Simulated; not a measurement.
# Timings for NHSO2: HF and r²SCAN

NHSO2 (SMILES O=S=[NH+][O-]) has 5 atoms, and is taken here as neutral and with spin multiplicity 1. A run at the r²SCAN-D4/def2-SVP level (65 basis functions) finished in 2.0 s, on 1 thread of an Intel Xeon at 2.5 GHz (Skylake/Cascade Lake).

Neighbour distances: S–O 1.44 Å, N–S 1.63 Å, N–O 1.25 Å, N–H 1.03 Å. Single points, run with an electronic-structure code. Each run used 1 thread of an Intel Xeon at 2.5 GHz (Skylake/Cascade Lake).

| Method | Basis | Energy (hartree) | Wall time | Notes |
| --- | --- | --- | --- | --- |
| r²SCAN-D4 | def2-SVP (65 functions) | −603.45931 | 2.0 s | no search from other starts |
| HF | STO-3G (25 functions) | −594.87984 | 0.30 s |  |

No cost ratio is given, since the runs differ in settings.

The r²SCAN-D4/def2-SVP run was launched with `dft run input.yaml --threads 1 --pin off --max-ram 2610MiB --events-out events.jsonl --progress --plain --runs-dir runs`.

Each time is the wall time of a single run on a host shared with other jobs, which makes it rough. The program was a development build of December 2026, and later builds may differ in speed. Unless noted, its times include a search for a lower state from other starts. Results belong to these settings; their convergence is not shown here.
